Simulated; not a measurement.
# What PBE and CCSD(T) cost for C4H14OSiZn

C4H14OSiZn has 21 atoms, and is taken here as neutral and with spin multiplicity 1. A run at the CCSD(T)/def2-TZVPP level needed 25 s, on one NVIDIA H100 GPU and 4 threads of an AMD EPYC 7R13 (Zen 3). Every run below took under a minute.

Neighbour distances include: Zn–O 2.30 Å, Zn–C 1.97 to 1.98 Å, Si–O 1.69 Å, C–C 1.53 Å. Single points, computed with an electronic-structure code. Settings: def2-TZVPP. Each run used one NVIDIA H100 GPU and 4 threads of an AMD EPYC 7R13 (Zen 3).

| Method | Energy (hartree) | Dipole (D) | Wall time | Notes |
| --- | --- | --- | --- | --- |
| PBE-D4 | −2304.36068 | 2.31 | 2.1 s | also forces |
| r²SCAN-D4 | −2304.90810 | 2.39 | 2.4 s | also forces |
| B3LYP-D4 | −2305.20021 | 2.42 | 2.2 s | also forces |
| PBE0-D4 | −2304.44015 | 2.42 | 2.9 s | also forces |
| ωB97M-V | −2304.83243 | 2.45 | 4.2 s | also forces |
| PBE-QIDH | −2304.18723 | – | 3.0 s |  |
| MP2 | −2303.28227 | – | 1.9 s |  |
| CCSD(T) | −2303.33278 | – | 25 s |  |

No ratio to PBE-D4 is drawn for the higher levels, because of different settings or a GPU on a shared host.

Times are wall-clock times, each measured once on a host shared with other jobs, which makes it rough. Other jobs may have used the GPU too. The times of the program are those of a development build of December 2026. Unless noted, its times include a search for a lower state from other starts. Results belong to these settings; their convergence is not shown here.
